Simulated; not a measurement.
# C4H10S: results and run times by method

C4H10S (SMILES CC(C)CS) has 15 atoms, and is taken here as neutral and with spin multiplicity 3, which need not be its ground state. A run at the B3LYP-D4/def2-TZVP level (221 basis functions) needed 16 s, on 4 threads of an Intel Xeon at 2.5 GHz (Skylake/Cascade Lake).

Neighbour distances: C–S 1.83 Å, C–C 1.53 Å, S–H 1.34 Å, C–H 1.09 to 1.10 Å. Single point with forces, computed with an electronic-structure code. Settings: def2-TZVP (221 functions); unrestricted. B3LYP-D4 took 16 s on 4 threads of an Intel Xeon at 2.5 GHz (Skylake/Cascade Lake). Result: energy −556.56493 hartree, dipole 1.53 D.

Another geometry was used too. Neighbour distances: C–S 1.83 Å, C–C 1.53 Å, S–H 1.33 Å, C–H 1.09 to 1.10 Å. Single point, computed with an electronic-structure code. Settings: def2-SVP (124 functions); unrestricted; no search from other starts. r²SCAN-D4 took 6.3 s on 2 threads of an Arm Neoverse V2. Result: energy −556.06675 hartree.

The B3LYP-D4/def2-TZVP run was launched with `dft run input.yaml --threads 4 --pin off --max-ram 11264MiB --backend cpu --events-out ev --progress --plain --runs-dir out`.

Times are wall-clock times, each measured once on a shared host, where other jobs can slow it. The times of the program are those of a development build of December 2026. Unless noted, its times include a search for a lower state from other starts. The results hold for the settings shown, and need not be converged.
